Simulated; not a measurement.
# The cost of calculations on CH4ClF2MoNO

CH4ClF2MoNO has 11 atoms, and is taken here with a charge of +1 and with spin multiplicity 2. A run at the PBE0/def2-SVPD level (202 basis functions) took 69 s, on 2 threads of an Arm Neoverse V1. Every run below took under five minutes.

Neighbour distances include: Mo–Cl 2.34 Å, Mo–F 1.86 to 1.87 Å, Mo–O 1.86 Å, Mo–N 1.67 Å. Single point, run with an electronic-structure code. Settings: def2-SVPD (202 functions); unrestricted; core potential. PBE0 took 69 s on 2 threads of an Arm Neoverse V1. Result: energy −897.41987 hartree.

Another geometry was used too. Neighbour distances include: Mo–Cl 2.29 Å, Mo–F 1.84 to 1.90 Å, Mo–O 1.84 Å, Mo–N 1.72 Å. Single point, run with an electronic-structure code. Settings: def2-SVP (139 functions); unrestricted; core potential. wPBEh took 4.7 s on 4 threads of an AMD EPYC 9R45 (Zen 5). Result: energy −897.43743 hartree.

The PBE0/def2-SVPD run was launched with `dft run input.yaml --threads 2 --pin off --max-ram 6090MiB --events-out events.jsonl --progress --plain --runs-dir runs`.

Each time is the wall time of a single run on a shared host, where other jobs can slow it. The times of the program are those of a development build of December 2026. Unless noted, its times include a search for a lower state from other starts. Results belong to these settings; their convergence is not shown here.
